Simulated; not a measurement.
Si12CO23: results and run times by method

The system is a supercell of composition Si12CO23 with a charge of −1 per cell. A run at the HSE06 level (36 atoms, 1×1×1 shifted k mesh) took 40 s, on one NVIDIA H100 GPU and 2 threads of an AMD EPYC 7R13 (Zen 3), building on an earlier run. Every run below took under a minute.

Cell: 36 atoms, edges of 7.454, 7.454 and 10.042 Å, angles of 70.3°, 70.3° and 71.4°, 13.36 Å³ per atom. Single points with forces, run with an electronic-structure code. Settings: a 1×1×1 shifted k mesh; spin-polarised; total moment held. Hardware for each run: one NVIDIA H100 GPU and 2 threads of an AMD EPYC 7R13 (Zen 3).

Method  Basis                         Gap (eV)  Largest force (eV/Å)  Net moment (μB)  Wall time  Notes
PBE     PAW (an earlier set), 550 eV  1.00      0.008                 1.00             14 s
r²SCAN  PAW (an earlier set), 500 eV  1.62      0.319                 1.00             15 s
HSE06   PAW (an earlier set), 420 eV  2.54      0.416                 1.00             40 s       started from an earlier run; also populations, field gradients and analysis of states

No ratio to PBE is drawn for r²SCAN or HSE06, since the runs differ in settings.

Each time is the wall time of a single run on a shared host, where other jobs can slow it. Other jobs may have used the GPU too. The times of the program are those of a development build of December 2026. With spin, its times can include a search for a lower state. Gaps lie between the cell's highest filled and lowest empty level on the k mesh. The 1×1×1 mesh is coarse, and a denser one would cost more. Results belong to these settings; their convergence is not shown here.
